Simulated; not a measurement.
# CH3LiOSi: results and run times by method

CH3LiOSi has 7 atoms, and is taken here as neutral and with spin multiplicity 1. A run at the CCSD(T)/def2-TZVPP level (165 basis functions) took 26 s, on 2 threads of an Arm Neoverse V1. Every run below took under a minute.

Neighbour distances include: Si–O 1.72 Å, Si–C 1.68 Å, Li–Si 2.46 Å, Li–O 1.98 Å. Single points, run with an electronic-structure code. Settings: def2-TZVPP (165 functions). Hardware for each run: 2 threads of an Arm Neoverse V1.
- PBE-D4: 1.8 s; energy −411.89100 hartree
- r²SCAN-D4: 3.8 s; energy −412.10083 hartree
- B3LYP-D4: 4.1 s; energy −412.22951 hartree
- PBE0-D4: 3.4 s; energy −411.92094 hartree, HOMO–LUMO gap 4.54 eV
- ωB97M-V: 9.5 s; energy −412.12105 hartree
- CCSD(T) (7 frozen orbitals): 26 s; energy −411.51388 hartree, correlation energy −0.62415 hartree

On like hardware and at like settings, r²SCAN-D4 took about 2.1 times as long as PBE-D4, ωB97M-V about 5.3 times and CCSD(T) about 14 times.

The CCSD(T) run was launched with `dft run in.yaml --threads 2 --pin off --events-out ev --progress --plain --max-ram 4352MiB`.

Times are wall-clock times, each measured once on a host shared with other jobs, which makes it rough. The times of the program are those of a development build of December 2026. Unless noted, its times include a search for a lower state from other starts. Results belong to these settings; their convergence is not shown here.
